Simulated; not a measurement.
# Be4Te3Se: results and run times by method

The system is a crystal of composition Be4Te3Se. A run at the r²SCAN level (8 atoms, 6×6×6 k mesh) finished in 37 s, on 2 threads of an Arm Neoverse V1.

Cell: 8 atoms, space group I-42m, edges of 6.776 Å, angles of 131.8°, 131.8° and 70.6°, 21.19 Å³ per atom. Single points with forces, stress and bands on a path, computed with an electronic-structure code. Settings: a 6×6×6 k mesh; no spin polarisation. Each one ran with 2 threads of an Arm Neoverse V1.

| Method | Basis | Gap (eV) | Pressure (GPa) | Largest force (eV/Å) | Wall time |
| --- | --- | --- | --- | --- | --- |
| PBE | PAW, 420 eV | 2.06 | 0.3 | 0.009 | 17 s |
| r²SCAN | PAW, 500 eV | 2.44 | 0.0 | 0.002 | 37 s |

No ratio is drawn from the two times, since the runs differ in settings.

The r²SCAN run was launched with `dft run input.yaml --threads 2 --pin off --max-ram 3686MiB --backend cpu --events-out ev --progress --plain --runs-dir out`.

Each time is the wall time of a single run on a shared host, where other jobs can slow it. The times of the program are those of a development build of December 2026. Gaps are read on the k mesh, which can miss the band edges. The results hold for the settings shown, and need not be converged.
